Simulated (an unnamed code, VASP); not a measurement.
# What PBE and G₀W₀+BSE@PBE cost for CdS

The system is a crystal of composition CdS. A run at the G₀W₀+BSE@PBE level (4 atoms, 4×4×2 k mesh) needed 5.2 min in VASP, with 1 MPI rank on an Intel Xeon 6975P-C (Granite Rapids).

Cell: 4 atoms, space group P6_3mc, edges of 4.150, 4.150 and 6.737 Å, angles of 90°, 90° and 120°, 25.12 Å³ per atom. Single points, run with VASP 6.6.1. Settings: no spin polarisation.

| Method | Basis | k mesh | Gap (eV) | Lowest direct exciton (eV) | Pressure (GPa) | Largest force (eV/Å) | Wall time | Hardware | Notes |
| --- | --- | --- | --- | --- | --- | --- | --- | --- | --- |
| PBE | PAW (Cd, S), 520 eV | 7×7×4 | 1.20 | – | 2.4 | 0.069 | 62 s | 1 MPI rank, Intel Xeon 6975P-C (Granite Rapids) | also forces, stress and bands on a path |
| MS2 | PAW (Cd, S), 520 eV | 7×7×4 | 1.55 | – | 0.9 | 0.070 | 4.5 min | 1 MPI rank, Intel Xeon 6975P-C (Granite Rapids) | also forces, stress and bands on a path |
| revTPSS | PAW (Cd, S), 520 eV | 7×7×4 | 1.34 | – | 1.6 | 0.076 | 5.5 min | 1 MPI rank, Intel Xeon 6975P-C (Granite Rapids) | also forces, stress and bands on a path |
| B3LYP | PAW (Cd, S), 450 eV | 4×4×2 | 2.52 | – | 3.7 | 0.059 | 5.1 min | 4 MPI ranks, Intel Xeon Platinum 8488C (Sapphire Rapids) | PRECFOCK = Fast; also forces, stress and bands on a path |
| HSE06 | PAW (Cd, S), 520 eV | 4×4×2 | 2.25 | – | 1.3 | 0.063 | 51 min | 1 MPI rank, Intel Xeon 6975P-C (Granite Rapids) | PRECFOCK = Fast; also forces, stress and bands on a path |
| PBE0 | PAW (Cd, S), 520 eV | 4×4×3 | 2.93 | – | 1.1 | 0.065 | 34 min | 1 MPI rank, Intel Xeon Platinum 8375C (Ice Lake) | also forces and stress |
| G₀W₀@PBE | PAW (Cd_GW, S_GW), 450 eV | 6×6×4 | 1.98 | – | – | – | 32 min | 1 MPI rank, Intel Xeon 6975P-C (Granite Rapids) | 151 bands; screening to 70 eV; PRECFOCK = Fast |
| evGW@PBE | PAW (Cd_GW, S_GW), 450 eV | 4×4×2 | 2.48 | – | – | – | 65 min | 1 MPI rank, AMD EPYC 9R45 (Zen 5) | 639 bands; screening to 150 eV; 4 iterations; PRECFOCK = Fast |
| evGW₀@PBE | PAW (Cd_GW, S_GW), 500 eV | 4×4×2 | 2.18 | – | – | – | 11 min | 4 MPI ranks, Intel Xeon 6975P-C (Granite Rapids) | 318 bands; screening to 120 eV; 4 iterations; PRECFOCK = Fast |
| G₀W₀+BSE@PBE | PAW (Cd_GW, S_GW), 450 eV | 4×4×2 | 1.95 | 1.65 | – | – | 5.2 min | 1 MPI rank, Intel Xeon 6975P-C (Granite Rapids) | 151 bands; screening to 100 eV; BSE over 4 filled and 4 empty bands; PRECFOCK = Fast in GW |

No ratio to PBE is drawn for the higher levels, because of different hardware or settings or possibly different loads on the hosts. The gap is 0.35 eV wider with MS2 than with PBE. The 1.98 eV of G₀W₀@PBE is a quasiparticle gap; its starting point has 1.19 eV. The exciton of G₀W₀+BSE@PBE is to be compared with that run's direct quasiparticle gap of 1.95 eV. The times of B3LYP, HSE06 and PBE0 include a first step with PBE, which took 4.7 s, 11 s and 18 s. Of the 5.2 min for G₀W₀+BSE@PBE, the GW step itself took 3.1 min and the BSE step took 5.4 s.

The starting cell is the same as above. Relaxations of cell and atoms, computed with the unnamed code. Settings: no spin polarisation.

| Method | Basis | k mesh | Relaxed volume (Å³/atom) | Gap (eV) | Hardware | Notes |
| --- | --- | --- | --- | --- | --- | --- |
| PBE | PAW, 420 eV | 7×7×4 | 26.04 | 1.11 | 2 threads, Intel Xeon at 2.5 GHz (Skylake/Cascade Lake) |  |
| r²SCAN | PAW, 500 eV | 6×6×4 | 25.40 | 1.63 | 1 thread, Intel Xeon at 2.5 GHz (Skylake/Cascade Lake) | also fields on a grid |
| HSE06 | PAW, 420 eV | 4×4×4 | 25.53 | 2.19 | 1 × NVIDIA H100 + 2 threads, AMD EPYC 7R13 (Zen 3) | also fields on a grid |

No ratio to PBE is drawn for r²SCAN or HSE06, since the runs differ in hardware and settings.

The cell is the same as at the start above. Single points, run with the unnamed code. Settings: no spin polarisation.

| Method | Basis | k mesh | Gap (eV) | Pressure (GPa) | Largest force (eV/Å) | Hardware | Notes |
| --- | --- | --- | --- | --- | --- | --- | --- |
| PBE | all-electron LAPW | 4×4×2 | 1.19 | 2.2 | 0.055 | 2 threads, Intel Xeon at 2.5 GHz (Skylake/Cascade Lake) | also forces and stress |
| HF | PAW, 420 eV | 4×4×2 | 8.61 | 6.2 | 0.084 | 2 threads, Intel Xeon at 2.5 GHz (Skylake/Cascade Lake) | also forces, stress and bands on a path |
| G₀W₀@PBE | PAW, 420 eV | 6×6×2 | 2.00 | – | – | 1 × NVIDIA H100 + 2 threads, AMD EPYC 7R13 (Zen 3) | 744 empty bands; screening to 220 eV; contour deformation |

No ratio to PBE is drawn for G₀W₀@PBE, since the runs differ in hardware and settings. The 2.00 eV of G₀W₀@PBE is a quasiparticle gap; its starting point has 1.20 eV.

Each step of the G₀W₀+BSE@PBE run was launched with `mpirun -np 1 vasp_std > vasp.out`.

Each time is the wall time of a single run on a host shared with other jobs, which makes it rough. The unnamed code was a development build of December 2026. Gaps are read on the k mesh, which can miss the band edges. Results belong to these settings; their convergence is not shown here.
